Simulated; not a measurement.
# C4H2FN3: results and run times by method

C4H2FN3 (SMILES C#Cc1nn[nH]c1F) has 10 atoms, and is taken here as neutral and with spin multiplicity 1. A run at the CCSD(T)/def2-SVP level (122 basis functions) finished in 49 s, on 2 threads of an Intel Xeon at 2.5 GHz (Skylake/Cascade Lake).

Neighbour distances include: C–F 1.31 Å, N–N 1.29 to 1.35 Å, C–N 1.35 to 1.38 Å, C–C 1.21 to 1.42 Å. Single points, run with an electronic-structure code. Hardware for each run: 2 threads of an Intel Xeon at 2.5 GHz (Skylake/Cascade Lake).

| Method | Basis | Energy (hartree) | Correlation energy (hartree) | Wall time | Notes |
| --- | --- | --- | --- | --- | --- |
| MP2 | def2-TZVPP (276 functions) | −416.89268 | −1.44967 | 30 s | 8 frozen orbitals |
| CCSD(T) | def2-SVP (122 functions) | −416.19281 | −1.23944 | 49 s | 8 frozen orbitals |

No ratio is drawn from the two times, since the runs differ in settings.

Another geometry was used too. Neighbour distances include: C–F 1.32 Å, N–N 1.27 to 1.34 Å, C–N 1.35 to 1.36 Å, C–C 1.20 to 1.41 Å. Single point, run with an electronic-structure code. Settings: def2-SVP (122 functions); no search from other starts. r²SCAN-D4 took 5.4 s on 2 threads of an Intel Xeon at 2.5 GHz (Skylake/Cascade Lake). Result: energy −417.06616 hartree, HOMO–LUMO gap 5.12 eV.

The CCSD(T)/def2-SVP run was launched with `dft run input.yaml --threads 2 --pin off --max-ram 5220MiB --events-out events.jsonl --progress --plain --runs-dir runs`.

Each time is the wall time of a single run on a shared host, where other jobs can slow it. The times of the program are those of a development build of December 2026. Unless noted, its times include a search for a lower state from other starts. The results hold for the settings shown, and need not be converged.
